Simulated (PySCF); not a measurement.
# SiH4S: results and run times by method

The system is SiH4S in a periodic box. A run at the G₀W₀@PBE0 level (6 atoms, 1×1×1 k mesh) needed 16 s in PySCF, on 2 threads of an Arm Neoverse N1, building on an earlier run.

Cell: 6 atoms, edges of 12.000, 12.000 and 13.000 Å, angles of 90°. Single points, computed with PySCF 2.14.0. Settings: Gaussian basis 6-31g* (all-electron); a 1×1×1 k mesh; no spin polarisation; integrals read from an earlier run. Each run used 2 threads of an Arm Neoverse N1.

| Method | Gap (eV) | Correlation energy (eV/atom) | Wall time | Notes |
| --- | --- | --- | --- | --- |
| RPA@PBE | – | −1.685 | 21 s | 10 frozen bands; time includes a second solve with a finite-size correction |
| G₀W₀@PBE0 | 11.59 | – | 16 s | 10 frozen bands |

No ratio is drawn from the two times, because of a start from an earlier run. The 11.59 eV of G₀W₀@PBE0 is a quasiparticle gap; its starting point has 7.63 eV.

The G₀W₀@PBE0 run was launched with `OMP_NUM_THREADS=2 python -u run.py > log`.

Each time is the wall time of a single run on a shared host, where other jobs can slow it. Gaps lie between the cell's highest filled and lowest empty level on the k mesh. Results belong to these settings; their convergence is not shown here.
